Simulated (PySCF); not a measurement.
# AcH5O at 2 levels of theory: results, times and hardware

AcH5O has 7 atoms, and is taken here as neutral and with spin multiplicity 1. A run at the r²SCAN level (126 basis functions) finished in 18 s in PySCF, on 2 threads of an Intel Xeon Platinum 8488C (Sapphire Rapids), building on an earlier run.

Neighbour distances: Ac–O 2.67 Å, Ac–H 2.22 Å, O–H 0.97 Å. Single points with forces, run with PySCF 2.14.0. Settings: Ac Stuttgart RSC 1997 with ECP60, H def2-SVP, O def2-SVP (126 functions); density fitting; started from an earlier run. Each one ran with 2 threads of an Intel Xeon Platinum 8488C (Sapphire Rapids).

| Method | Energy (hartree) | HOMO–LUMO gap (eV) | Dipole (D) | Wall time |
| --- | --- | --- | --- | --- |
| PBE | −453.64134 | 2.59 | 8.01 | 13 s |
| r²SCAN | −453.78478 | 3.53 | 8.21 | 18 s |

No cost ratio is given, because of a start from an earlier run.

The r²SCAN run was launched with `OMP_NUM_THREADS=2 python run.py`.

Times are wall-clock times, each measured once on a host shared with other jobs, which makes it rough. Results belong to these settings; their convergence is not shown here.
